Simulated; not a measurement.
# The cost of calculations on HgH2O2

HgH2O2 has 5 atoms, and is taken here with a charge of +1 and with spin multiplicity 2. A run at the CCSD(T)/def2-TZVPP level (149 basis functions) needed 2.4 min, on 4 threads of an Arm Neoverse V2, building on an earlier run.

Neighbour distances: Hg–O 1.97 Å, O–H 0.97 Å. Single points, computed with an electronic-structure code. Settings: unrestricted; core potential. Hardware for each run: 4 threads of an Arm Neoverse V2.

| Method | Basis | Energy (hartree) | Correlation energy (hartree) | Wall time | Notes |
| --- | --- | --- | --- | --- | --- |
| PBE-D4 | def2-TZVP (117 functions) | −304.70287 | – | 1.1 s | no search from other starts; started from an earlier run |
| r²SCAN-D4 | def2-TZVP (117 functions) | −304.80846 | – | 2.7 s | no search from other starts; started from an earlier run |
| PBE0-D4 | def2-TZVP (117 functions) | −304.63523 | – | 6.0 s |  |
| CCSD(T) | def2-TZVPP (149 functions) | −304.20441 | −1.09265 | 2.4 min | 2 frozen orbitals; no search from other starts; started from an earlier run |

No ratio to PBE-D4/def2-TZVP is drawn for r²SCAN-D4/def2-TZVP, PBE0-D4/def2-TZVP or CCSD(T)/def2-TZVPP, because of different settings or a start from an earlier run.

The CCSD(T)/def2-TZVPP run was launched with `dft run in.yaml --threads 4 --pin off --events-out ev --progress --plain --max-ram 3916MiB`.

Each time is the wall time of a single run on a host shared with other jobs, which makes it rough. The times of the program are those of a development build of December 2026. Unless noted, its times include a search for a lower state from other starts. Results belong to these settings; their convergence is not shown here.
